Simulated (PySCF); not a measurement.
# C4H4O3: results and run times by method

C4H4O3 (SMILES O=C1CCC(=O)O1) has 11 atoms, and is taken here as neutral and with spin multiplicity 1. An NMR calculation at the PBE0/pcSseg-2 level (308 basis functions) needed 39 s in PySCF, on 1 thread of an Arm Neoverse V1. Every run below took under a minute.

Neighbour distances: C–O 1.18 to 1.38 Å, C–C 1.51 to 1.52 Å, C–H 1.09 Å. NMR calculations, computed with PySCF 2.14.0 (with in-house routines). Settings: pcSseg-2 (308 functions); density fitting. Each one ran with 1 thread of an Arm Neoverse V1.

| Method | Mean C shielding (ppm) | Mean H shielding (ppm) | HOMO–LUMO gap (eV) | Wall time | Notes |
| --- | --- | --- | --- | --- | --- |
| KT3 | 82.8 | 28.88 | 5.01 | 57 s |  |
| B97-2 | 80.9 | 28.92 | 7.19 | 36 s |  |
| PBE0 | 80.1 | 28.80 | 7.56 | 39 s | also field gradients |
| ωB97X-D | 79.7 | 28.94 | 11.32 | 48 s |  |

With matching settings and hardware, ωB97X-D took about 0.85 times as long as KT3. A ratio under one can come from fewer iterations or a quieter host. No ratio to KT3 is drawn for PBE0, since the runs differ in settings.

Times are wall-clock times, each measured once on a shared host, where other jobs can slow it. Results belong to these settings; their convergence is not shown here.
